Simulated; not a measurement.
# How long does CCSD(T) take for LiAlBH2F?

LiAlBH2F has 6 atoms, and is taken here as neutral and with spin multiplicity 1. A run at the CCSD(T)/def2-TZVPP level (151 basis functions) needed 19 s, on 2 threads of an Arm Neoverse V2.

Neighbour distances include: Al–F 1.67 Å, Al–B 2.07 Å, Li–B 2.20 Å, Al–H 1.60 Å. Single points, computed with an electronic-structure code. Settings: def2-TZVPP (151 functions). Each one ran with 2 threads of an Arm Neoverse V2.

| Method | Energy (hartree) | Correlation energy (hartree) | HOMO–LUMO gap (eV) | Wall time | Notes |
| --- | --- | --- | --- | --- | --- |
| PBE-D4 | −375.59503 | – | – | 1.6 s |  |
| r²SCAN-D4 | −375.80217 | – | – | 3.4 s |  |
| B3LYP-D4 | −375.94121 | – | – | 2.0 s |  |
| PBE0-D4 | −375.62844 | – | 3.01 | 1.9 s |  |
| ωB97M-V | −375.83129 | – | – | 8.0 s |  |
| CCSD(T) | −375.22475 | −0.51148 | – | 19 s | 7 frozen orbitals |

On like hardware and at like settings, r²SCAN-D4 took about 2.1 times as long as PBE-D4, ωB97M-V about 5.0 times and CCSD(T) about 12 times.

The CCSD(T) run was launched with `dft run in.yaml --threads 2 --pin off --events-out ev --progress --plain --max-ram 4352MiB`.

Times are wall-clock times, each measured once on a shared host, where other jobs can slow it. The program was a development build of December 2026, and later builds may differ in speed. Unless noted, its times include a search for a lower state from other starts. The results hold for the settings shown, and need not be converged.
